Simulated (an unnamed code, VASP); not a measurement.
# The cost of calculations on Ga2BiAs3

The system is a crystal of composition Ga2BiAs3. A relaxation of cell and atoms at the r²SCAN+rVV10 level (6 atoms, 6×6×4 k mesh) needed 65 min in VASP, with 1 MPI rank on an AMD EPYC (Zen 5).

Starting cell: 6 atoms, space group P-4m2, edges of 3.927, 3.927 and 8.454 Å, angles of 90°, 21.73 Å³ per atom. Relaxation of cell and atoms, computed with VASP 6.6.1. Settings: plane waves to 550 eV with PAW (As, Bi_d, Ga_d); a 6×6×4 k mesh; no spin polarisation. r²SCAN+rVV10 took 65 min with 1 MPI rank on an AMD EPYC (Zen 5). Result: relaxed volume 22.27 Å³/atom, no gap.

The time of r²SCAN+rVV10 includes a first relaxation with PBE, which took 12 min.

Starting cell: 6 atoms, space group P-4m2, edges of 4.005, 4.005 and 8.786 Å, angles of 90°, 23.49 Å³ per atom. Relaxation of cell and atoms, computed with the unnamed code. Settings: plane waves to 420 eV with PAW; a 6×6×4 k mesh; no spin polarisation; PBEsol. Result: relaxed volume 21.73 Å³/atom, no gap.

Each step of the r²SCAN+rVV10 run was launched with `mpirun -np 1 vasp_std > vasp.out`.

Times are wall-clock times, each measured once on a host shared with other jobs, which makes it rough. Results belong to these settings; their convergence is not shown here.
